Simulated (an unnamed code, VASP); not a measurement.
# How long does r²SCAN take for EuTe2?

The system is a crystal of composition EuTe2. A relaxation at fixed volume at the r²SCAN level (6 atoms, 8×8×8 k mesh) needed 1.9 min in the unnamed code, on 8 threads of an Intel Xeon Platinum 8488C (Sapphire Rapids).

Starting cell: 6 atoms, space group I4/mcm, edges of 6.385 Å, angles of 114°, 114° and 100.7°, 32.82 Å³ per atom. Relaxation at fixed volume, computed with the unnamed code. Further output: populations. Settings: plane waves to 500 eV with PAW; an 8×8×8 k mesh; spin-polarised. r²SCAN took 1.9 min on 8 threads of an Intel Xeon Platinum 8488C (Sapphire Rapids). Result: no gap, net moment 14.00 μB.

The cell is the same as at the start above. Single point with forces, stress and populations, run with VASP 6.6.1. Settings: plane waves to 600 eV with PAW (Eu, Te); a 4×4×4 k mesh; spin-polarised; PBE. Result: no gap, pressure −0.1 GPa, largest force 0.027 eV/Å, net moment 13.92 μB.

The r²SCAN run was launched with `dft run input.yaml --threads 8 --pin off --max-ram 22528MiB --backend cpu --events-out ev --progress --plain --runs-dir out`.

Times are wall-clock times, each measured once on a host shared with other jobs, which makes it rough. The unnamed code was a development build of December 2026, and later builds may differ in speed. With spin, its times can include a search for a lower state. The results hold for the settings shown, and need not be converged.
